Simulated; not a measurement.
# Timings for BSi2NH8O: r²SCAN, CCSD(T) and more

BSi2NH8O (SMILES B[SiH2]N[SiH2]O) has 13 atoms, and is taken here as neutral and with spin multiplicity 1. A run at the CCSD(T)/def2-SVP level (118 basis functions) finished in 23 s, on 2 threads of an Arm Neoverse N1.

Neighbour distances include: Si–O 1.67 Å, Si–N 1.74 to 1.76 Å, B–Si 2.01 Å, Si–H 1.48 to 1.51 Å. Single points, run with an electronic-structure code. Each run used 2 threads of an Arm Neoverse N1.
- MP2 (def2-TZVPP, 289 functions; 13 frozen orbitals): 15 s; energy −737.48148 hartree, correlation energy −0.79822 hartree
- CCSD(T) (def2-SVP, 118 functions; 13 frozen orbitals): 23 s; energy −736.98835 hartree, correlation energy −0.71330 hartree

No cost ratio is given, since the runs differ in settings.

Another geometry was used too. Neighbour distances include: Si–O 1.62 Å, Si–N 1.73 to 1.74 Å, B–Si 1.95 Å, Si–H 1.46 to 1.49 Å. Single point, run with an electronic-structure code. Settings: def2-SVP (118 functions); no search from other starts. r²SCAN-D4 took 4.2 s on 2 threads of an Arm Neoverse N1. Result: energy −738.20712 hartree, HOMO–LUMO gap 2.63 eV.

The CCSD(T)/def2-SVP run was launched with `dft run input.yaml --threads 2 --pin off --max-ram 5220MiB --events-out events.jsonl --progress --plain --runs-dir runs`.

Times are wall-clock times, each measured once on a shared host, where other jobs can slow it. The program was a development build of December 2026, and later builds may differ in speed. Unless noted, its times include a search for a lower state from other starts. Results belong to these settings; their convergence is not shown here.
